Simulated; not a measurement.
# Timings for CH3BrTe: HF and r²SCAN

CH3BrTe (SMILES Br.C=[Te]) has 6 atoms, and is taken here as neutral and with spin multiplicity 1. A run at the r²SCAN-D4/def2-SVP level (87 basis functions) finished in 3.9 s, on 1 thread of an Intel Xeon at 2.5 GHz (Skylake/Cascade Lake).

Neighbour distances: C–Te 1.97 Å, Br–H 1.44 Å, C–H 1.08 Å. No bond of normal length joins CH2Te and HBr, which come within 2.60 Å. Single points, computed with an electronic-structure code. Each run used 1 thread of an Intel Xeon at 2.5 GHz (Skylake/Cascade Lake).

| Method | Basis | Energy (hartree) | Wall time | Notes |
| --- | --- | --- | --- | --- |
| r²SCAN-D4 | def2-SVP (87 functions) | −2881.75902 | 3.9 s | no search from other starts; core potential |
| HF | STO-3G (53 functions) | −9130.84792 | 2.0 s |  |

No cost ratio is given, since the runs differ in settings.

The r²SCAN-D4/def2-SVP run was launched with `dft run input.yaml --threads 1 --pin off --max-ram 2610MiB --events-out events.jsonl --progress --plain --runs-dir runs`.

Times are wall-clock times, each measured once on a shared host, where other jobs can slow it. The times of the program are those of a development build of December 2026. Unless noted, its times include a search for a lower state from other starts. The results hold for the settings shown, and need not be converged.
